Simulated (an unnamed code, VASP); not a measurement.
# GaBH6 at 2 levels of theory: results, times and hardware

The system is a periodic cell of composition GaBH6. A run at the r²SCAN level (48 atoms, 4×4×4 k mesh) took 4.0 min in the unnamed code, on 1 thread of an Arm Neoverse V2.

Cell: 48 atoms, space group C2/c, edges of 8.265, 8.265 and 10.198 Å, angles of 119.8°, 119.8° and 67.1°, 10.73 Å³ per atom. Single points with forces, stress, populations and field gradients, computed with the unnamed code. Settings: a 4×4×4 k mesh; no spin polarisation. Each one ran with 1 thread of an Arm Neoverse V2.
- PBE (plane waves to 420 eV with PAW): 2.0 min; gap 4.96 eV, pressure 1.5 GPa, largest force 0.174 eV/Å
- r²SCAN (plane waves to 500 eV with PAW): 4.0 min; gap 5.48 eV, pressure −0.2 GPa, largest force 0.039 eV/Å

No ratio is drawn from the two times, since the runs differ in settings.

The cell is the same as above. Single point with forces, stress and field gradients, computed with VASP 6.6.1. Settings: plane waves to 460 eV with PAW (B, Ga_d, H); a 4×4×4 k mesh; no spin polarisation. r²SCAN result: gap 5.45 eV, pressure −0.3 GPa, largest force 0.019 eV/Å.

The r²SCAN (unnamed code) run was launched with `dft run input.yaml --threads 1 --pin off --max-ram 2560MiB --backend cpu --events-out ev --progress --plain --runs-dir out`.

Times are wall-clock times, each measured once on a shared host, where other jobs can slow it. The unnamed code was a development build of December 2026, and later builds may differ in speed. Gaps are read on the k mesh, which can miss the band edges. The results hold for the settings shown, and need not be converged.
